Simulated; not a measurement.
# Timings for C2H6ClGa: HF and r²SCAN

C2H6ClGa has 10 atoms, and is taken here as neutral and with spin multiplicity 1. A run at the r²SCAN-D4/def2-SVP level (108 basis functions) finished in 2.1 s, on 2 threads of an Arm Neoverse V1.

Neighbour distances include: Ga–Cl 2.66 Å, Ga–C 2.17 Å, C–C 1.54 Å, Cl–H 1.28 Å. Single points, computed with an electronic-structure code. Each run used 2 threads of an Arm Neoverse V1.
- r²SCAN-D4 (def2-SVP, 108 functions; no search from other starts): 2.1 s; energy −2464.29889 hartree
- HF (STO-3G, 43 functions): 0.99 s; energy −2433.64997 hartree

No ratio is drawn from the two times, since the runs differ in settings.

The r²SCAN-D4/def2-SVP run was launched with `dft run input.yaml --threads 2 --pin off --max-ram 4350MiB --events-out events.jsonl --progress --plain --runs-dir runs`.

Each time is the wall time of a single run on a host shared with other jobs, which makes it rough. The program was a development build of December 2026, and later builds may differ in speed. Unless noted, its times include a search for a lower state from other starts. The results hold for the settings shown, and need not be converged.
